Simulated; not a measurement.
How long does r²SCAN take for CaPd3O4?

The system is a crystal of composition CaPd3O4. A relaxation of cell and atoms at the r²SCAN level (16 atoms, 6×6×6 k mesh) needed 41 s, on 8 threads of an Arm Neoverse V1.

Starting cell: 16 atoms, space group Pm-3n, edges of 5.747 Å, angles of 90°, 11.86 Å³ per atom. Relaxations of cell and atoms, computed with an electronic-structure code. Further output: fields on a grid. Settings: a 6×6×6 k mesh; no spin polarisation.

Method  Basis        Relaxed volume (Å³/atom)  Gap (eV)  Wall time  Hardware
PBE     PAW, 420 eV  12.30                     none      17 s       4 threads, AMD EPYC 9R45 (Zen 5)
r²SCAN  PAW, 500 eV  11.95                     none      41 s       8 threads, Arm Neoverse V1

No cost ratio is given, since the runs differ in hardware and settings.

The r²SCAN run was launched with:
    dft run input.yaml --threads 8 --pin off --max-ram 22528MiB --backend cpu --events-out ev --progress --plain --runs-dir out

Each time is the wall time of a single run on a host shared with other jobs, which makes it rough. The times of the program are those of a development build of December 2026. Results belong to these settings; their convergence is not shown here.
